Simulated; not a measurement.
# The cost of calculations on Au3Ag4

Au3Ag4 has 7 atoms, and is taken here with a charge of −1 and with spin multiplicity 1. A run at the RPA@PBE/def2-TZVPD level (289 basis functions) finished in 28 s, on 4 threads of an Arm Neoverse V2, building on an earlier run. Every run below took under a minute.

Neighbour distances: Au–Au 2.87 Å, Au–Ag 2.65 to 2.79 Å, Ag–Ag 2.72 to 2.87 Å. Single points, run with an electronic-structure code. Settings: def2-TZVPD (289 functions); no search from other starts; core potential; started from an earlier run. Each one ran with 4 threads of an Arm Neoverse V2.

| Method | Energy (hartree) | Correlation energy (hartree) | HOMO–LUMO gap (eV) | Wall time | Notes |
| --- | --- | --- | --- | --- | --- |
| PBE-D4 | −995.70788 | – | 1.52 | 8.0 s | also forces |
| r²SCAN-D4 | −995.88608 | – | 1.66 | 18 s |  |
| PBE0-D4 | −995.45758 | – | 2.63 | 19 s |  |
| r²SCAN0-D4 | −995.51479 | – | 2.74 | 22 s |  |
| ωB97M-V | −994.92358 | – | 5.48 | 47 s |  |
| MP2 | −992.42009 | −3.41762 | – | 18 s | no frozen orbitals |
| RPA@PBE | −993.13309 | −4.30134 | – | 28 s | no frozen orbitals |

No ratio to PBE-D4 is drawn for the higher levels, since the runs differ in settings.

The RPA@PBE run was launched with `dft run in.yaml --threads 4 --pin off --events-out ev --progress --plain --max-ram 4787MiB`.

Times are wall-clock times, each measured once on a shared host, where other jobs can slow it. The program was a development build of December 2026, and later builds may differ in speed. The results hold for the settings shown, and need not be converged.
